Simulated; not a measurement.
# The cost of calculations on C4H6SSe

C4H6SSe (SMILES C=C1SCC[Se]1) has 12 atoms, and is taken here as neutral and with spin multiplicity 1. A run at the CCSD(T)/def2-SVP level (136 basis functions) took 24 s, on 4 threads of an Arm Neoverse V1. Every run below took under a minute.

Neighbour distances: C–Se 1.93 to 1.97 Å, C–S 1.78 to 1.83 Å, C–C 1.34 to 1.52 Å, C–H 1.09 to 1.10 Å. Single points, run with an electronic-structure code. Each run used 4 threads of an Arm Neoverse V1.

| Method | Basis | Energy (hartree) | Correlation energy (hartree) | Wall time | Notes |
| --- | --- | --- | --- | --- | --- |
| MP2 | def2-TZVPP (298 functions) | −2953.48623 | −1.10959 | 9.3 s | 18 frozen orbitals |
| CCSD(T) | def2-SVP (136 functions) | −2952.75902 | −0.99381 | 24 s | 18 frozen orbitals |

No cost ratio is given, since the runs differ in settings.

Another geometry was used too. Neighbour distances: C–Se 1.92 to 1.97 Å, C–S 1.77 to 1.82 Å, C–C 1.33 to 1.51 Å, C–H 1.08 to 1.09 Å. Single point, computed with an electronic-structure code. Settings: def2-SVP (136 functions); no search from other starts. r²SCAN-D4 took 2.1 s on 4 threads of an Arm Neoverse V1. Result: energy −2955.10183 hartree.

The CCSD(T)/def2-SVP run was launched with `dft run input.yaml --threads 4 --pin off --max-ram 7830MiB --events-out events.jsonl --progress --plain --runs-dir runs`.

Each time is the wall time of a single run on a host shared with other jobs, which makes it rough. The program was a development build of December 2026, and later builds may differ in speed. Unless noted, its times include a search for a lower state from other starts. Results belong to these settings; their convergence is not shown here.
